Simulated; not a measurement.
# C7H21N3Sn: results and run times by method

C7H21N3Sn has 32 atoms, and is taken here with a charge of −1 and with spin multiplicity 2. A run at the PBE0-D4/def2-SVP level (271 basis functions) finished in 16 s, on 4 threads of an Intel Xeon 6975P-C (Granite Rapids). Every run below took under a minute.

Neighbour distances: Sn–N 2.06 Å, Sn–C 2.15 Å, C–N 1.44 to 1.45 Å, C–H 1.11 to 1.12 Å. Single points, run with an electronic-structure code. Settings: unrestricted; no search from other starts; core potential. Each run used 4 threads of an Intel Xeon 6975P-C (Granite Rapids).

| Method | Basis | Energy (hartree) | Wall time | Notes |
| --- | --- | --- | --- | --- |
| PBE-D4 | def2-SVP (271 functions) | −656.94957 | 8.5 s | started from an earlier run |
| B3LYP5 | def2-SVPD (400 functions) | −657.25357 | 31 s | density fitting; also forces |
| PBE0-D4 | def2-SVP (271 functions) | −657.01342 | 16 s |  |

No ratio to PBE-D4/def2-SVP is drawn for B3LYP5/def2-SVPD or PBE0-D4/def2-SVP, since the runs differ in settings. The highest filled level lies above zero in at least one run, where the extra charge is then held only by the finite basis.

The PBE0-D4/def2-SVP run was launched with `dft run in.yaml --threads 4 --pin off --events-out ev --progress --plain --max-ram 6963MiB`.

Each time is the wall time of a single run on a host shared with other jobs, which makes it rough. The times of the program are those of a development build of December 2026. Results belong to these settings; their convergence is not shown here.
